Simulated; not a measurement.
# CH8B2Sn at 4 levels of theory: results, times and hardware

CH8B2Sn (SMILES B[CH2][SnH+][BH3-]) has 12 atoms, and is taken here as neutral and with spin multiplicity 1. A run at the CCSD(T)/def2-SVP level (108 basis functions) took 12 s, on 2 threads of an Arm Neoverse V1. Every run below took under a minute.

Neighbour distances include: Sn–C 2.25 Å, B–Sn 2.23 Å, B–C 1.53 Å, Sn–H 1.76 Å. Single points, run with an electronic-structure code. Settings: core potential. Hardware for each run: 2 threads of an Arm Neoverse V1.

| Method | Basis | Energy (hartree) | Correlation energy (hartree) | HOMO–LUMO gap (eV) | Dipole (D) | Wall time | Notes |
| --- | --- | --- | --- | --- | --- | --- | --- |
| PBE0 | def2-TZVPD (239 functions) | −306.76321 | – | 4.54 | 1.54 | 9.3 s | also forces |
| MP2 | def2-TZVPP (255 functions) | −305.94171 | −0.73994 | – | – | 6.9 s | 7 frozen orbitals |
| CCSD(T) | def2-SVP (108 functions) | −305.61974 | −0.52709 | – | – | 12 s | 7 frozen orbitals |

No ratio to PBE0/def2-TZVPD is drawn for MP2/def2-TZVPP or CCSD(T)/def2-SVP, since the runs differ in settings.

Another geometry was used too. Neighbour distances include: Sn–C 2.30 Å, B–Sn 2.40 Å, B–C 1.53 Å, Sn–H 1.88 Å. Single point, run with an electronic-structure code. Settings: def2-SVP (108 functions); no search from other starts; core potential. r²SCAN-D4 took 2.0 s on 2 threads of an Arm Neoverse V1. Result: energy −306.77378 hartree.

The CCSD(T)/def2-SVP run was launched with `dft run input.yaml --threads 2 --pin off --max-ram 4350MiB --events-out events.jsonl --progress --plain --runs-dir runs`.

Times are wall-clock times, each measured once on a shared host, where other jobs can slow it. The times of the program are those of a development build of December 2026. Unless noted, its times include a search for a lower state from other starts. The results hold for the settings shown, and need not be converged.
